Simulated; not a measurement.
# C2H2FGaOS at 11 levels of theory: results, times and hardware

C2H2FGaOS (SMILES O=[C]1C[S][Ga]1[F]) has 8 atoms, and is taken here as neutral and with spin multiplicity 1. A run at the CCSD(T)/def2-TZVPP level (242 basis functions) finished in 4.2 min, on 4 threads of an Arm Neoverse V2. Every run below took under five minutes.

Neighbour distances include: Ga–S 2.22 Å, Ga–F 1.74 Å, Ga–C 2.07 Å, C–S 1.81 Å. Single points, computed with an electronic-structure code. Hardware for each run: 4 threads of an Arm Neoverse V2.

| Method | Basis | Energy (hartree) | Correlation energy (hartree) | HOMO–LUMO gap (eV) | Dipole (D) | Wall time | Notes |
| --- | --- | --- | --- | --- | --- | --- | --- |
| LDA | def2-TZVPP (242 functions) | −2569.44652 | – | 2.72 | – | 1.4 s |  |
| BLYP-D4 | def2-TZVPP (242 functions) | −2575.74852 | – | 2.81 | – | 2.3 s |  |
| B97M-V | def2-TZVPP (242 functions) | −2575.17359 | – | 3.25 | – | 10 s |  |
| r²SCAN-D4 | def2-TZVPP (242 functions) | −2575.54683 | – | 3.14 | 1.78 | 6.0 s | also forces |
| HSE06-D4 | def2-TZVPP (242 functions) | −2575.03048 | – | 4.13 | – | 4.1 s |  |
| LC-ωPBE | def2-TZVPP (242 functions) | −2575.17064 | – | 9.63 | – | 3.0 s |  |
| PBE0-D4 | def2-TZVPP (242 functions) | −2575.04960 | – | 4.90 | – | 3.7 s |  |
| PBE-QIDH | def2-TZVPP (242 functions) | −2574.58102 | – | – | – | 6.5 s | 18 frozen orbitals |
| MP2 | def2-QZVPP (447 functions) | −2573.71520 | −1.51065 | – | – | 26 s | 18 frozen orbitals |
| RPA@PBE | def2-TZVPP (242 functions) | −2573.86899 | −1.82547 | – | – | 6.5 s | 18 frozen orbitals |
| CCSD(T) | def2-TZVPP (242 functions) | −2573.39342 | −1.25114 | – | – | 4.2 min | 18 frozen orbitals |

At the same numerical settings on the same kind of machine, PBE-QIDH/def2-TZVPP took about 4.7 times as long as LDA/def2-TZVPP, RPA@PBE/def2-TZVPP about 4.7 times and CCSD(T)/def2-TZVPP about 180 times. No ratio to LDA/def2-TZVPP is drawn for r²SCAN-D4/def2-TZVPP or MP2/def2-QZVPP, since the runs differ in settings.

The CCSD(T)/def2-TZVPP run was launched with `dft run in.yaml --threads 4 --pin off --events-out ev --progress --plain --max-ram 10444MiB`.

Each time is the wall time of a single run on a host shared with other jobs, which makes it rough. The times of the program are those of a development build of December 2026. Unless noted, its times include a search for a lower state from other starts. Results belong to these settings; their convergence is not shown here.
